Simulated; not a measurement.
# C3H7BO: results and run times by method

C3H7BO has 12 atoms, and is taken here with a charge of +1 and with spin multiplicity 2. A run at the CCSD(T)/cc-pVDZ level (105 basis functions) took 4.1 min, on 1 thread of an Arm Neoverse V2. Every run below took under five minutes.

Neighbour distances include: C–O 1.51 Å, B–O 1.33 Å, C–C 1.50 Å, B–C 1.52 to 1.54 Å. Single points, computed with an electronic-structure code. Settings: cc-pVDZ (105 functions); unrestricted. Hardware for each run: 1 thread of an Arm Neoverse V2.

| Method | Energy (hartree) | Correlation energy (hartree) | Wall time | Notes |
| --- | --- | --- | --- | --- |
| PBE | −217.98916 | – | 14 s |  |
| SVWN5 | −216.32662 | – | 8.4 s |  |
| r²SCAN | −218.14883 | – | 28 s |  |
| HF | −216.91718 | – | 5.4 s |  |
| B3LYP | −218.27349 | – | 21 s |  |
| BHLYP | −218.13867 | – | 22 s |  |
| PBE0 | −218.01045 | – | 22 s |  |
| MP2 | −217.57206 | −0.65487 | 5.7 s | 5 frozen orbitals |
| CCSD(T) | −217.65021 | −0.73303 | 4.1 min | 5 frozen orbitals |

No ratio to PBE is drawn for the higher levels, because of different settings or searches for a lower state. MP2 gives 89 % of the correlation energy of CCSD(T).

The CCSD(T) run was launched with `dft run run.yaml --threads 1 --pin off --max-ram 2610MiB --events-out events.jsonl --progress --plain --runs-dir runs`.

Times are wall-clock times, each measured once on a shared host, where other jobs can slow it. The program was a development build of December 2026, and later builds may differ in speed. Unless noted, its times include a search for a lower state from other starts. The results hold for the settings shown, and need not be converged.
